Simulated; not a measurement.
Timings for SiAsNH4: LDA, CCSD(T) and more

SiAsNH4 (SMILES N1[SiH2][AsH]1) has 7 atoms, and is taken here as neutral and with spin multiplicity 1. A run at the CCSD(T)/def2-TZVPP level (177 basis functions) finished in 51 s, on 2 threads of an Arm Neoverse V1.

Neighbour distances include: Si–As 2.29 Å, As–N 1.95 Å, Si–N 1.72 Å, As–H 1.53 Å. Single points, computed with an electronic-structure code. Each one ran with 2 threads of an Arm Neoverse V1.

Method      Basis                       Energy (hartree)  Correlation energy (hartree)  HOMO–LUMO gap (eV)  Dipole (D)  Wall time  Notes
LDA         def2-TZVPP (177 functions)  −2577.63293       –                             4.19                –           1.2 s
BLYP-D4     def2-TZVPP (177 functions)  −2582.58410       –                             4.19                –           2.1 s
B97M-V      def2-TZVPP (177 functions)  −2582.04998       –                             4.71                –           9.0 s
r²SCAN-D4   def2-TZVPP (177 functions)  −2582.48177       –                             4.69                0.95        5.5 s      also forces
HSE06-D4    def2-TZVPP (177 functions)  −2582.08362       –                             5.45                –           3.6 s
PBE0-D4     def2-TZVPP (177 functions)  −2582.09155       –                             6.22                –           3.3 s
r²SCANh-D4  def2-TZVPP (177 functions)  −2582.47028       –                             5.42                –           5.5 s
PBE-QIDH    def2-TZVPP (177 functions)  −2581.66941       –                             –                   –           5.5 s      15 frozen orbitals
MP2         def2-QZVPP (336 functions)  −2580.89043       −0.90848                      –                   –           18 s       15 frozen orbitals
RPA@PBE     def2-TZVPP (177 functions)  −2580.85167       −0.97817                      –                   –           4.4 s      15 frozen orbitals
CCSD(T)     def2-TZVPP (177 functions)  −2580.57687       −0.65202                      –                   –           51 s       15 frozen orbitals

At the same numerical settings on the same kind of machine, PBE-QIDH/def2-TZVPP took about 4.4 times as long as LDA/def2-TZVPP, RPA@PBE/def2-TZVPP about 3.5 times and CCSD(T)/def2-TZVPP about 41 times. No ratio to LDA/def2-TZVPP is drawn for r²SCAN-D4/def2-TZVPP or MP2/def2-QZVPP, since the runs differ in settings.

The CCSD(T)/def2-TZVPP run was launched with:
    dft run in.yaml --threads 2 --pin off --events-out ev --progress --plain --max-ram 4352MiB

Times are wall-clock times, each measured once on a shared host, where other jobs can slow it. The times of the program are those of a development build of December 2026. Unless noted, its times include a search for a lower state from other starts. Results belong to these settings; their convergence is not shown here.
